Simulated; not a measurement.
C13H30Si13: results and run times by method

C13H30Si13 has 56 atoms, and is taken here as neutral and with spin multiplicity 1. A run at the RPA@PBE/def2-SVP level (566 basis functions) needed 17 s, on one NVIDIA H100 GPU and 2 threads of an AMD EPYC 7R13 (Zen 3), building on an earlier run. Every run below took under a minute.

Neighbour distances: Si–C 1.89 to 1.91 Å, Si–H 1.51 Å, C–H 1.11 Å. Single points, computed with an electronic-structure code. Settings: no search from other starts. Each one ran with one NVIDIA H100 GPU and 2 threads of an AMD EPYC 7R13 (Zen 3).

Method     Basis                     Energy (hartree)  Correlation energy (hartree)  HOMO–LUMO gap (eV)  Dipole (D)  Wall time  Notes
PBE-D4     def2-SVP (566 functions)  −4273.21726       –                             5.07                2.19        14 s       density fitting; started from an earlier run; also forces
r²SCAN-D4  def2-SVP (566 functions)  −4275.17894       –                             5.56                –           8.5 s      density fitting; started from an earlier run
HF         6-31G (346 functions)     −4265.30238       –                             12.98               –           9.5 s
B3LYP-D4   6-31G (346 functions)     −4276.89171       –                             6.97                –           11 s
HSE06-D4   def2-SVP (566 functions)  −4273.58722       –                             6.23                –           9.5 s      density fitting; started from an earlier run
PBE0       6-31G* (476 functions)    −4274.89114       –                             –                   –           13 s       density fitting
MP2        def2-SVP (566 functions)  −4267.74524       −3.03392                      –                   –           16 s       78 frozen orbitals; started from an earlier run
RPA@PBE    def2-SVP (566 functions)  −4269.54251       −5.07823                      –                   –           17 s       78 frozen orbitals; started from an earlier run

No ratio to PBE-D4/def2-SVP is drawn for the higher levels, since the runs differ in settings.

The RPA@PBE/def2-SVP run was launched with:
    dft run in.yaml --threads 2 --pin off --events-out ev --progress --plain --max-ram 32768MiB --backend cuda --devices 0, --max-vram 18GiB

Times are wall-clock times, each measured once on a shared host, where other jobs can slow it. Other jobs may have used the GPU too. The program was a development build of December 2026, and later builds may differ in speed. The results hold for the settings shown, and need not be converged.
